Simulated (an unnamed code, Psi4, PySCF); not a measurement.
How long does CCSD(T) take for C3H9Ga?

C3H9Ga has 13 atoms, and is taken here as neutral and with spin multiplicity 1. A run at the CCSD(T)/def2-TZVPP level (267 basis functions) took 2.2 s in the unnamed code, on one NVIDIA H100 GPU and 4 threads of an AMD EPYC 7R13 (Zen 3).

Neighbour distances: Ga–C 1.98 Å, C–H 1.09 to 1.10 Å. Single points, computed with the unnamed code.

Method     Basis                       Energy (hartree)  Correlation energy (hartree)  HOMO–LUMO gap (eV)  Wall time  Hardware                                            Notes
LDA        def2-TZVPP (267 functions)  −2040.44719       –                             –                   1.0 s      4 threads, AMD EPYC 7R13 (Zen 3)
PBE-D4     def2-TZVPP (267 functions)  −2044.17765       –                             –                   1.5 s      4 threads, AMD EPYC 7R13 (Zen 3)
B97M-V     def2-TZVPP (267 functions)  −2044.27451       –                             –                   6.0 s      4 threads, AMD EPYC 7R13 (Zen 3)
r²SCAN-D4  def2-TZVPP (267 functions)  −2044.55544       –                             –                   2.8 s      4 threads, AMD EPYC 7R13 (Zen 3)
B3LYP-D4   def2-TZVPP (267 functions)  −2044.71845       –                             –                   2.1 s      4 threads, AMD EPYC 7R13 (Zen 3)
PBE0-D4    def2-TZVPP (267 functions)  −2044.24317       –                             6.91                2.4 s      4 threads, AMD EPYC 7R13 (Zen 3)
ωB97M-V    def2-TZVPP (267 functions)  −2044.45435       –                             –                   6.0 s      4 threads, AMD EPYC 7R13 (Zen 3)
PBE-QIDH   def2-TZVPP (267 functions)  −2043.88620       –                             –                   4.1 s      4 threads, AMD EPYC 7R13 (Zen 3)                    12 frozen orbitals
MP2        def2-QZVPP (530 functions)  −2043.24558       −1.05960                      –                   2.8 s      1 × NVIDIA H100 + 4 threads, AMD EPYC 7R13 (Zen 3)  12 frozen orbitals
RPA@PBE    def2-TZVPP (267 functions)  −2043.37996       −1.29397                      –                   4.0 s      4 threads, AMD EPYC 7R13 (Zen 3)                    12 frozen orbitals
CCSD(T)    def2-TZVPP (267 functions)  −2042.98876       −0.84870                      –                   2.2 s      1 × NVIDIA H100 + 4 threads, AMD EPYC 7R13 (Zen 3)  12 frozen orbitals

On like hardware and at like settings, ωB97M-V/def2-TZVPP took about 4.0 times as long as PBE-D4/def2-TZVPP, PBE-QIDH/def2-TZVPP about 2.7 times and RPA@PBE/def2-TZVPP about 2.6 times. No ratio to PBE-D4/def2-TZVPP is drawn for MP2/def2-QZVPP or CCSD(T)/def2-TZVPP, since the runs differ in hardware or settings.

Neighbour distances: Ga–C 1.98 Å, C–H 1.09 to 1.10 Å. Single points, run with Psi4 1.11.

Method      Basis                     Energy (hartree)  Correlation energy (hartree)  HOMO–LUMO gap (eV)  Dipole (D)  Notes
PBE         def2-SVP (119 functions)  −2043.78051       –                             4.85                0.10
r²SCAN      def2-SVP (119 functions)  −2044.16878       –                             5.40                0.10        also forces
HF          def2-SVP (119 functions)  −2041.75942       –                             12.73               0.04        also forces
B3LYP       6-31G* (98 functions)     −2044.37240       –                             6.30                0.08        Cartesian functions; also forces
DSD-PBEP86  def2-SVP (119 functions)  −2043.16005       –                             –                   –           12 frozen orbitals; density fitting for correlation
MP2         def2-SVP (119 functions)  −2042.41870       −0.65928                      –                   –           12 frozen orbitals
MP3         def2-SVP (119 functions)  −2042.44567       −0.68625                      –                   –           12 frozen orbitals
CCSD        def2-SVP (119 functions)  −2042.46086       −0.70144                      –                   –           12 frozen orbitals

MP2/def2-SVP gives 94 % of the correlation energy of CCSD/def2-SVP.

The geometry is the same as just above. Single points, computed with PySCF 2.14.0. Settings: def2-SVP (119 functions).

Method   Energy (hartree)  Correlation energy (hartree)  HOMO–LUMO gap (eV)  Dipole (D)  Notes
PBE      −2043.78051       –                             4.85                0.10
TPSS     −2044.27977       –                             5.05                0.08
B3LYP    −2044.31181       –                             6.38                0.08
B2PLYP   −2043.73241       –                             –                   –           12 frozen orbitals
CCSD(T)  −2042.48201       −0.72259                      –                   –           12 frozen orbitals

Neighbour distances at the start: Ga–C 1.98 to 1.99 Å, C–H 1.09 to 1.10 Å. Geometry optimisation, computed with the unnamed code. Settings: def2-TZVP (195 functions). PBE0-D4 took 4.8 s on one NVIDIA H100 GPU and 4 threads of an AMD EPYC 7R13 (Zen 3). Result: energy −2044.23980 hartree, dipole 0.04 D.

The CCSD(T)/def2-TZVPP run was launched with:
    dft run in.yaml --threads 4 --pin off --events-out ev --progress --plain --max-ram 63488MiB --backend cuda --devices 0, --max-vram 37GiB

Times are wall-clock times, each measured once on a host shared with other jobs, which makes it rough. Other jobs may have used the GPU too. The unnamed code was a development build of December 2026, and later builds may differ in speed. Unless noted, its times include a search for a lower state from other starts. Results belong to these settings; their convergence is not shown here.
